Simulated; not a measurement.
Timings for C2H8AlFSi: BLYP, CCSD(T) and more

C2H8AlFSi (SMILES C[SiH2][CH2][AlH][F]) has 13 atoms, and is taken here as neutral and with spin multiplicity 1. A run at the CCSD(T)/def2-TZVPP level (289 basis functions) finished in 4.5 min, on 4 threads of an Arm Neoverse V1. Every run below took under five minutes.

Neighbour distances include: Al–F 1.65 Å, Si–C 1.87 Å, Al–C 1.93 Å, Si–H 1.49 Å. Single points, run with an electronic-structure code. Hardware for each run: 4 threads of an Arm Neoverse V1.

Method     Basis                       Energy (hartree)  Correlation energy (hartree)  HOMO–LUMO gap (eV)  Dipole (D)  Wall time  Notes
BLYP-D4    def2-TZVPP (289 functions)  −712.93618        –                             5.11                –           2.9 s
revPBE-D4  def2-TZVPP (289 functions)  −712.82647        –                             5.21                –           2.9 s
B97M-V     def2-TZVPP (289 functions)  −712.81819        –                             5.60                –           13 s
r²SCAN-D4  def2-TZVPP (289 functions)  −712.83571        –                             5.73                2.02        7.0 s      also forces
HF         STO-3G (41 functions)       −702.20667        –                             –                   0.99        0.25 s     also forces
HSE06-D4   def2-TZVPP (289 functions)  −712.52776        –                             6.38                –           4.9 s
PBE0-D4    def2-TZVPP (289 functions)  −712.55062        –                             7.14                –           4.5 s
ωB97X-V    def2-TZVPP (289 functions)  −712.83878        –                             11.38               –           12 s
B2PLYP     def2-TZVPP (289 functions)  −712.61052        –                             –                   –           7.5 s      13 frozen orbitals
MP2        def2-QZVPP (551 functions)  −711.77587        −0.87463                      –                   –           33 s       13 frozen orbitals
RPA@PBE    def2-TZVPP (289 functions)  −712.19437        −1.37934                      –                   –           8.0 s      13 frozen orbitals
CCSD(T)    def2-TZVPP (289 functions)  −711.76941        −0.89344                      –                   –           4.5 min    13 frozen orbitals

On like hardware and at like settings, B2PLYP/def2-TZVPP took about 2.6 times as long as BLYP-D4/def2-TZVPP, RPA@PBE/def2-TZVPP about 2.8 times and CCSD(T)/def2-TZVPP about 92 times. No ratio to BLYP-D4/def2-TZVPP is drawn for r²SCAN-D4/def2-TZVPP or MP2/def2-QZVPP, since the runs differ in settings.

The CCSD(T)/def2-TZVPP run was launched with:
    dft run in.yaml --threads 4 --pin off --events-out ev --progress --plain --max-ram 10444MiB

Each time is the wall time of a single run on a shared host, where other jobs can slow it. The program was a development build of December 2026, and later builds may differ in speed. Unless noted, its times include a search for a lower state from other starts. Results belong to these settings; their convergence is not shown here.
